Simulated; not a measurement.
# The cost of calculations on Sn10H16

Sn10H16 has 26 atoms, and is taken here as neutral and with spin multiplicity 1. A run at the RPA@PBE/def2-TZVP level (596 basis functions) needed 20 s, on one NVIDIA H100 GPU and 2 threads of an AMD EPYC 7R13 (Zen 3), building on an earlier run. Every run below took under a minute.

Neighbour distances: Sn–Sn 2.81 to 2.82 Å, Sn–H 1.74 Å. Single points, run with an electronic-structure code. Each run used one NVIDIA H100 GPU and 2 threads of an AMD EPYC 7R13 (Zen 3).

| Method | Basis | Energy (hartree) | Correlation energy (hartree) | HOMO–LUMO gap (eV) | Wall time | Notes |
| --- | --- | --- | --- | --- | --- | --- |
| PBE-D4 | def2-TZVP (596 functions) | −2152.78670 | – | 3.66 | 13 s | no search from other starts; density fitting; core potential; started from an earlier run; also forces |
| revPBE-D4 | def2-TZVP (596 functions) | −2153.32562 | – | 3.67 | 11 s | no search from other starts; density fitting; core potential; started from an earlier run |
| r²SCAN-D4 | def2-TZVP (596 functions) | −2153.62087 | – | 4.08 | 14 s | no search from other starts; density fitting; core potential; started from an earlier run |
| HF | STO-3G (286 functions) | −59642.91007 | – | 14.55 | 13 s | no search from other starts |
| PBE0-D4 | def2-TZVP (596 functions) | −2152.90391 | – | 5.31 | 14 s | no search from other starts; density fitting; core potential; started from an earlier run |
| ωB97M-V | def2-TZVP (596 functions) | −2152.27119 | – | 8.71 | 16 s | no search from other starts; density fitting; core potential; started from an earlier run |
| PBE-QIDH | def2-mTZVPP (440 functions) | −2150.20603 | – | – | 16 s | 40 frozen orbitals; density fitting; core potential |
| MP2 | def2-TZVP (596 functions) | −2146.21316 | −3.24261 | – | 22 s | 40 frozen orbitals; no search from other starts; core potential; started from an earlier run |
| RPA@PBE | def2-TZVP (596 functions) | −2147.39516 | −4.63265 | – | 20 s | 40 frozen orbitals; no search from other starts; core potential; started from an earlier run |

No ratio to PBE-D4/def2-TZVP is drawn for the higher levels, since the runs differ in settings.

The RPA@PBE/def2-TZVP run was launched with `dft run in.yaml --threads 2 --pin off --events-out ev --progress --plain --max-ram 32768MiB --backend cuda --devices 0, --max-vram 18GiB`.

Times are wall-clock times, each measured once on a shared host, where other jobs can slow it. Other jobs may have used the GPU too. The program was a development build of December 2026, and later builds may differ in speed. Unless noted, its times include a search for a lower state from other starts. The results hold for the settings shown, and need not be converged.
